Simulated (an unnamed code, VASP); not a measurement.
# How long does r²SCAN take for Rb3LaTe3?

The system is a crystal of composition Rb3LaTe3. A relaxation of cell and atoms at the r²SCAN+rVV10 level (7 atoms, 4×4×4 k mesh) took 1.8 min in the unnamed code, on 4 threads of an Arm Neoverse V1.

Starting cell: 7 atoms, space group R3m, edges of 6.636 Å, angles of 97.4°, 40.61 Å³ per atom. Relaxation of cell and atoms, computed with the unnamed code. Settings: plane waves to 500 eV with PAW; a 4×4×4 k mesh; no spin polarisation. r²SCAN+rVV10 took 1.8 min on 4 threads of an Arm Neoverse V1. Result: relaxed volume 41.09 Å³/atom, gap 1.33 eV.

Another cell: 7 atoms, edges of 6.634, 6.635 and 6.638 Å, angles of 97.4°, 40.61 Å³ per atom. Single point with forces and stress, run with VASP 6.6.1. Settings: plane waves to 500 eV with PAW (La, Rb_sv, Te); a 4×4×4 k mesh; no spin polarisation; PBEsol. Result: gap 1.01 eV, pressure 0.0 GPa, largest force 0.006 eV/Å.

The r²SCAN+rVV10 run was launched with `dft run input.yaml --threads 4 --pin off --max-ram 4608MiB --backend cpu --events-out ev --progress --plain --runs-dir out`.

Times are wall-clock times, each measured once on a host shared with other jobs, which makes it rough. The times of the unnamed code are those of a development build of December 2026. Gaps are read on the k mesh, which can miss the band edges. The results hold for the settings shown, and need not be converged.
